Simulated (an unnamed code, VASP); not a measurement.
# Timings for GaAlSb2: PBEsol and HSE06

The system is an interface cell of composition GaAlSb2. A run at the HSE06 level (4 atoms, 4×4×2 k mesh) needed 22 min in VASP, with 1 MPI rank on an AMD EPYC (Zen 5).

Cell: 4 atoms, edges of 4.354, 4.354 and 6.102 Å, angles of 90°. Single points with forces, stress and fields on a grid, computed with VASP 6.6.1. Settings: plane waves to 400 eV with PAW (Al, Ga_d, Sb); no spin polarisation.
- PBEsol (6×6×4 mesh): 43 s with 1 MPI rank on an Intel Xeon; gap 0.39 eV, largest force 0.023 eV/Å
- HSE06 (4×4×2 mesh): 22 min with 1 MPI rank on an AMD EPYC (Zen 5); gap 1.10 eV, largest force 0.052 eV/Å

No ratio is drawn from the two times, since the runs differ in hardware and settings. The time of HSE06 includes a first step with PBE, which took 15 s.

The cell is the same as above. Single points with forces, populations and analysis of states, run with the unnamed code. Settings: plane waves to 420 eV with PAW; a 4×4×2 k mesh.
- HSE06 (no spin polarisation): gap 1.07 eV, largest force 0.056 eV/Å
- HSE06+SOC (noncollinear spin): gap 0.86 eV, largest force 0.059 eV/Å

Each step of the HSE06 (VASP) run was launched with `mpirun -np 1 vasp_std > vasp.out`.

Times are wall-clock times, each measured once on a shared host, where other jobs can slow it. Gaps lie between the cell's highest filled and lowest empty level on the k mesh. The results hold for the settings shown, and need not be converged.
